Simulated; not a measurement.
# The cost of calculations on MgSiH3Cl2

MgSiH3Cl2 has 7 atoms, and is taken here with a charge of −1 and with spin multiplicity 1. A run at the PBE0-D4/def2-SVPD level (123 basis functions) finished in 3.5 s, on 1 thread of an Intel Xeon 6975P-C (Granite Rapids). Every run below took under ten seconds.

Neighbour distances: Mg–Cl 2.22 Å, Mg–Si 2.56 Å, Si–H 1.50 Å. No bond of normal length joins MgSiH3Cl and Cl, which come within 3.56 Å. Single point with forces, run with an electronic-structure code. Settings: def2-SVPD (123 functions). PBE0-D4 took 3.5 s on 1 thread of an Intel Xeon 6975P-C (Granite Rapids). Result: energy −1410.94585 hartree.

Another geometry was used too. Neighbour distances: Mg–Cl 2.23 Å, Mg–Si 2.61 Å, Si–H 1.49 Å. No bond of normal length joins MgSiH3Cl and Cl, which come within 2.96 Å. Single point with forces, run with an electronic-structure code. Settings: def2-SVPD (123 functions). HF took 5.4 s on 1 thread of an Arm Neoverse N1. Result: energy −1408.98910 hartree.

The PBE0-D4 run was launched with `dft run input.yaml --threads 1 --pin off --max-ram 2560MiB --backend cpu --events-out ev --progress --plain --runs-dir out`.

Times are wall-clock times, each measured once on a shared host, where other jobs can slow it. The program was a development build of December 2026, and later builds may differ in speed. Unless noted, its times include a search for a lower state from other starts. The results hold for the settings shown, and need not be converged.
